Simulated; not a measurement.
# How long does CCSD(T) take for C3H6STe?

C3H6STe (SMILES C=CSC[TeH]) has 11 atoms, and is taken here as neutral and with spin multiplicity 1. A run at the CCSD(T)/def2-TZVPP level (269 basis functions) finished in 7.5 min, on 4 threads of an Arm Neoverse V1.

Neighbour distances include: C–Te 2.17 Å, C–S 1.74 to 1.79 Å, C–C 1.33 Å, Te–H 1.66 Å. Single points, computed with an electronic-structure code. Settings: core potential. Each run used 4 threads of an Arm Neoverse V1.

| Method | Basis | Energy (hartree) | Correlation energy (hartree) | HOMO–LUMO gap (eV) | Dipole (D) | Wall time | Notes |
| --- | --- | --- | --- | --- | --- | --- | --- |
| LDA | def2-TZVPP (269 functions) | −781.29648 | – | 3.39 | – | 3.5 s |  |
| BLYP-D4 | def2-TZVPP (269 functions) | −784.07230 | – | 3.34 | – | 3.3 s |  |
| B97M-V | def2-TZVPP (269 functions) | −784.05562 | – | 3.80 | – | 14 s |  |
| r²SCAN-D4 | def2-TZVPP (269 functions) | −784.16980 | – | 3.81 | 0.99 | 8.0 s | also forces |
| HSE06-D4 | def2-TZVPP (269 functions) | −783.88118 | – | 4.51 | – | 5.5 s |  |
| LC-ωPBE | def2-TZVPP (269 functions) | −783.99722 | – | 9.94 | – | 3.7 s |  |
| PBE0-D4 | def2-TZVPP (269 functions) | −783.89791 | – | 5.27 | – | 5.5 s |  |
| PBE-QIDH | def2-TZVPP (269 functions) | −783.62004 | – | – | – | 11 s | 12 frozen orbitals |
| MP2 | def2-QZVPP (503 functions) | −783.01017 | −1.35227 | – | – | 46 s | 12 frozen orbitals |
| RPA@PBE | def2-TZVPP (269 functions) | −783.30818 | −1.72848 | – | – | 8.5 s | 12 frozen orbitals |
| CCSD(T) | def2-TZVPP (269 functions) | −782.84841 | −1.20908 | – | – | 7.5 min | 12 frozen orbitals |

With matching settings and hardware, PBE-QIDH/def2-TZVPP took about 3.0 times as long as LDA/def2-TZVPP, RPA@PBE/def2-TZVPP about 2.5 times and CCSD(T)/def2-TZVPP about 130 times. No ratio to LDA/def2-TZVPP is drawn for r²SCAN-D4/def2-TZVPP or MP2/def2-QZVPP, since the runs differ in settings.

The CCSD(T)/def2-TZVPP run was launched with `dft run in.yaml --threads 4 --pin off --events-out ev --progress --plain --max-ram 10444MiB`.

Each time is the wall time of a single run on a host shared with other jobs, which makes it rough. The program was a development build of December 2026, and later builds may differ in speed. Unless noted, its times include a search for a lower state from other starts. Results belong to these settings; their convergence is not shown here.
